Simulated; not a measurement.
# PtPd3S8: results and run times by method

The system is a periodic cell of composition PtPd3S8. A run at the r²SCAN level (12 atoms, 6×6×4 k mesh) took 6.5 min, on 4 threads of an Intel Xeon at 2.5 GHz (Skylake/Cascade Lake).

Cell: 12 atoms, space group P-1, edges of 5.486, 5.577 and 9.040 Å, angles of 90.4°, 90.4° and 90°, 23.05 Å³ per atom. Single points with forces and stress, run with an electronic-structure code. Settings: no spin polarisation. Each one ran with 4 threads of an Intel Xeon at 2.5 GHz (Skylake/Cascade Lake).
- LDA (plane waves to 420 eV with PAW; 6×6×4 mesh; also bands on a path, DOS, populations and fields on a grid): 3.6 min; gap 0.77 eV, pressure −5.5 GPa, largest force 0.395 eV/Å
- PBE (plane waves to 420 eV with PAW; 4×4×2 mesh): 14 s; gap 0.86 eV, pressure 0.0 GPa, largest force 0.015 eV/Å
- r²SCAN (plane waves to 500 eV with PAW; 6×6×4 mesh; also bands on a path, DOS, populations and fields on a grid): 6.5 min; gap 1.00 eV, pressure −1.8 GPa, largest force 0.149 eV/Å

No ratio to PBE is drawn for r²SCAN, since the runs differ in settings.

The r²SCAN run was launched with `dft run input.yaml --threads 4 --pin off --max-ram 8192MiB --backend cpu --events-out ev --progress --plain --runs-dir out`.

Times are wall-clock times, each measured once on a host shared with other jobs, which makes it rough. The times of the program are those of a development build of December 2026. Gaps are read on the k mesh, which can miss the band edges. Results belong to these settings; their convergence is not shown here.
